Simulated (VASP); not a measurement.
# What LDA and r²SCAN cost for TmI2

The system is a crystal of composition TmI2. A run at the r²SCAN+U level (3 atoms, 4×4×4 k mesh) took 13 min in VASP, with 1 MPI rank on an Intel Xeon.

Cell: 3 atoms, space group Fm-3m, edges of 5.474 Å, angles of 60°, 38.66 Å³ per atom. Single points with populations, run with VASP 6.6.1. Settings: a 4×4×4 k mesh; spin-polarised.

| Method | Basis | Gap (eV) | Pressure (GPa) | Net moment (μB) | Wall time | Hardware | Notes |
| --- | --- | --- | --- | --- | --- | --- | --- |
| LDA+U | PAW (I, Tm), 520 eV | 0.78 | −2.2 | 1.00 | 7.7 min | 1 MPI rank, AMD EPYC 7R43 (Zen 3) | U = 3 eV on Tm |
| r²SCAN+U | PAW (I, Tm), 800 eV | 0.98 | 0.5 | 1.00 | 13 min | 1 MPI rank, Intel Xeon | U = 4 eV on Tm; also fields on a grid |

No ratio is drawn from the two times, since the runs differ in hardware and settings. The time of r²SCAN+U includes a first step with PBE, which took 7.9 min.

Each step of the r²SCAN+U run was launched with `mpirun -np 1 vasp_std > vasp.out`.

Each time is the wall time of a single run on a host shared with other jobs, which makes it rough. Gaps are read on the k mesh, which can miss the band edges. Some runs may not have reached the lowest state. Results belong to these settings; their convergence is not shown here.
